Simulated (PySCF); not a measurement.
# Timings for C9H11FO: ωB97X-D and PBE0

C9H11FO (SMILES CCC(O)c1ccccc1F) has 22 atoms, and is taken here as neutral and with spin multiplicity 1. An NMR calculation at the PBE0/pcSseg-1 level (242 basis functions) needed 50 s in PySCF, on 1 thread of an Arm Neoverse V1. Every run below took under ten minutes.

Neighbour distances include: C–F 1.34 Å, C–O 1.41 Å, C–C 1.39 to 1.53 Å, O–H 0.96 Å. NMR calculations, run with PySCF 2.14.0 (with in-house routines). Settings: density fitting. Hardware for each run: 1 thread of an Arm Neoverse V1.

| Method | Basis | Mean C shielding (ppm) | Mean H shielding (ppm) | HOMO–LUMO gap (eV) | Wall time | Notes |
| --- | --- | --- | --- | --- | --- | --- |
| PBE0 | pcSseg-1 (242 functions) | 80.0 | 27.44 | 6.62 | 50 s | continuum solvent, chloroform |
| ωB97X-D | pcSseg-2 (550 functions) | 75.5 | 27.59 | 10.02 | 5.2 min |  |

No cost ratio is given, since the runs differ in settings.

Times are wall-clock times, each measured once on a shared host, where other jobs can slow it. Results belong to these settings; their convergence is not shown here.
